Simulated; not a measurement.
# CH3LiOSi at 6 levels of theory: results, times and hardware

CH3LiOSi has 7 atoms, and is taken here as neutral and with spin multiplicity 1. A run at the CCSD(T)/def2-TZVPP level (165 basis functions) took 23 s, on 2 threads of an Arm Neoverse V2. Every run below took under a minute.

Neighbour distances include: Si–O 1.65 Å, Si–C 1.69 Å, Li–C 1.90 Å, Si–H 1.49 Å. Single points, computed with an electronic-structure code. Settings: def2-TZVPP (165 functions). Hardware for each run: 2 threads of an Arm Neoverse V2.
- PBE-D4: 1.5 s; energy −411.88248 hartree
- r²SCAN-D4: 3.5 s; energy −412.09276 hartree
- B3LYP-D4: 2.0 s; energy −412.22260 hartree
- PBE0-D4: 2.1 s; energy −411.91357 hartree, HOMO–LUMO gap 3.77 eV
- ωB97M-V: 7.0 s; energy −412.11432 hartree
- CCSD(T) (7 frozen orbitals): 23 s; energy −411.50576 hartree, correlation energy −0.61868 hartree

On like hardware and at like settings, r²SCAN-D4 took about 2.3 times as long as PBE-D4, ωB97M-V about 4.6 times and CCSD(T) about 15 times.

The CCSD(T) run was launched with `dft run in.yaml --threads 2 --pin off --events-out ev --progress --plain --max-ram 4352MiB`.

Times are wall-clock times, each measured once on a host shared with other jobs, which makes it rough. The times of the program are those of a development build of December 2026. Unless noted, its times include a search for a lower state from other starts. The results hold for the settings shown, and need not be converged.
